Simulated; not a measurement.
What PBE and CCSD(T) cost for BNH5

BNH5 has 7 atoms, and is taken here as neutral and with spin multiplicity 2. A run at the CCSD(T)/def2-TZVPP level (132 basis functions) needed 19 s, on 2 threads of an Arm Neoverse V1.

Neighbour distances: B–N 1.57 Å, N–H 1.01 to 1.21 Å, B–H 1.19 Å. The geometry comes from a search for a transition state. Single points, computed with an electronic-structure code. Settings: unrestricted. Each run used 2 threads of an Arm Neoverse V1.

Method     Basis                       Energy (hartree)  Correlation energy (hartree)  Wall time  Notes
BLYP-D4    def2-TZVPP (132 functions)  −82.51442         –                             1.5 s
PBE-D4     def2-TZVPP (132 functions)  −82.43571         –                             1.4 s
B97M-V     def2-TZVPP (132 functions)  −82.54518         –                             4.9 s
r²SCAN-D4  def2-TZVPP (132 functions)  −82.50077         –                             2.5 s
HF         STO-3G (15 functions)       −80.86913         –                             0.10 s
B3LYP-D4   def2-TZVPP (132 functions)  −82.56498         –                             1.6 s
PBE0-D4    def2-TZVPP (132 functions)  −82.44722         –                             1.6 s
ωB97M-V    def2-TZVPP (132 functions)  −82.49302         –                             5.5 s
B2PLYP     def2-TZVPP (132 functions)  −82.46905         –                             2.3 s      2 frozen orbitals
MP2        def2-QZVPP (264 functions)  −82.35052         −0.36967                      6.5 s      2 frozen orbitals
RPA@PBE    def2-TZVPP (132 functions)  −82.56400         −0.60721                      2.1 s      2 frozen orbitals
CCSD(T)    def2-TZVPP (132 functions)  −82.36318         −0.38696                      19 s       2 frozen orbitals

No ratio to PBE-D4/def2-TZVPP is drawn for the higher levels, because of different settings or searches for a lower state.

The CCSD(T)/def2-TZVPP run was launched with:
    dft run in.yaml --threads 2 --pin off --events-out ev --progress --plain --max-ram 4352MiB

Each time is the wall time of a single run on a shared host, where other jobs can slow it. The program was a development build of December 2026, and later builds may differ in speed. Unless noted, its times include a search for a lower state from other starts. Results belong to these settings; their convergence is not shown here.
